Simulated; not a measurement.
# GeSi2HF2: results and run times by method

GeSi2HF2 (SMILES F[Si]1=[Ge][SiH]1F) has 6 atoms, and is taken here as neutral and with spin multiplicity 2. A run at the CCSD(T)/def2-SVP level (101 basis functions) took 21 s, on 2 threads of an Intel Xeon 6975P-C (Granite Rapids).

Neighbour distances: Ge–Si 2.22 to 2.42 Å, Si–Si 2.29 Å, Si–F 1.62 to 1.63 Å, Si–H 1.49 Å. Single points, computed with an electronic-structure code. Settings: unrestricted. Each run used 2 threads of an Intel Xeon 6975P-C (Granite Rapids).
- MP2 (def2-TZVPP, 208 functions; 21 frozen orbitals): 20 s; energy −2853.78772 hartree, correlation energy −0.94481 hartree
- CCSD(T) (def2-SVP, 101 functions; 21 frozen orbitals): 21 s; energy −2852.90320 hartree, correlation energy −0.80165 hartree

No ratio is drawn from the two times, since the runs differ in settings.

The CCSD(T)/def2-SVP run was launched with `dft run input.yaml --threads 2 --pin off --max-ram 4350MiB --events-out events.jsonl --progress --plain --runs-dir runs`.

Times are wall-clock times, each measured once on a host shared with other jobs, which makes it rough. The program was a development build of December 2026, and later builds may differ in speed. Unless noted, its times include a search for a lower state from other starts. Results belong to these settings; their convergence is not shown here.
